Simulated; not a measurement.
# Timings for C3H8Cl2Ge: r²SCAN, CCSD(T) and more

C3H8Cl2Ge (SMILES C[CH](C)[GeH]([Cl])[Cl]) has 14 atoms, and is taken here as neutral and with spin multiplicity 1. A run at the CCSD(T)/def2-SVP level (150 basis functions) needed 55 s, on 2 threads of an Intel Xeon Platinum 8259CL (Cascade Lake).

Neighbour distances include: Ge–Cl 2.19 Å, Ge–C 1.98 Å, C–C 1.53 to 1.54 Å, Ge–H 1.55 Å. Single points, run with an electronic-structure code. Each run used 2 threads of an Intel Xeon Platinum 8259CL (Cascade Lake).
- PBE0 (def2-SVPD, 216 functions; also forces): 22 s; energy −3115.31405 hartree, HOMO–LUMO gap 7.61 eV, dipole 3.32 D
- MP2 (def2-TZVPP, 337 functions; 22 frozen orbitals): 26 s; energy −3113.96203 hartree, correlation energy −1.16091 hartree
- CCSD(T) (def2-SVP, 150 functions; 22 frozen orbitals): 55 s; energy −3113.10875 hartree, correlation energy −1.01669 hartree

No ratio to PBE0/def2-SVPD is drawn for MP2/def2-TZVPP or CCSD(T)/def2-SVP, since the runs differ in settings.

Another geometry was used too. Neighbour distances include: Ge–Cl 2.12 Å, Ge–C 2.04 Å, C–C 1.52 Å, Ge–H 1.54 Å. Single point, computed with an electronic-structure code. Settings: def2-SVP (150 functions); no search from other starts. r²SCAN-D4 took 4.2 s on 2 threads of an Intel Xeon Platinum 8259CL (Cascade Lake). Result: energy −3115.86294 hartree.

The CCSD(T)/def2-SVP run was launched with `dft run input.yaml --threads 2 --pin off --max-ram 4350MiB --events-out events.jsonl --progress --plain --runs-dir runs`.

Each time is the wall time of a single run on a host shared with other jobs, which makes it rough. The times of the program are those of a development build of December 2026. Unless noted, its times include a search for a lower state from other starts. Results belong to these settings; their convergence is not shown here.
